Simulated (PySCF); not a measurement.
# C6H8F2: results and run times by method

C6H8F2 (SMILES FCC1CC2C(F)C12) has 16 atoms, and is taken here as neutral and with spin multiplicity 1. An NMR calculation at the PBE0/pcSseg-1 level (176 basis functions) finished in 28 s in PySCF, on 1 thread of an Arm Neoverse V1.

Neighbour distances: C–F 1.37 Å, C–C 1.49 to 1.55 Å, C–H 1.08 to 1.10 Å. NMR calculations with field gradients, computed with PySCF 2.14.0 (with in-house routines). Settings: pcSseg-1 (176 functions); density fitting. Hardware for each run: 1 thread of an Arm Neoverse V1.

| Method | Mean C shielding (ppm) | Mean H shielding (ppm) | HOMO–LUMO gap (eV) | Wall time | Notes |
| --- | --- | --- | --- | --- | --- |
| HCTH407 | 137.5 | 28.56 | 7.18 | 33 s |  |
| PBE0 | 142.3 | 28.66 | 9.55 | 28 s | also fields on a grid |

No ratio is drawn from the two times, since the runs differ in settings.

Each time is the wall time of a single run on a host shared with other jobs, which makes it rough. Results belong to these settings; their convergence is not shown here.
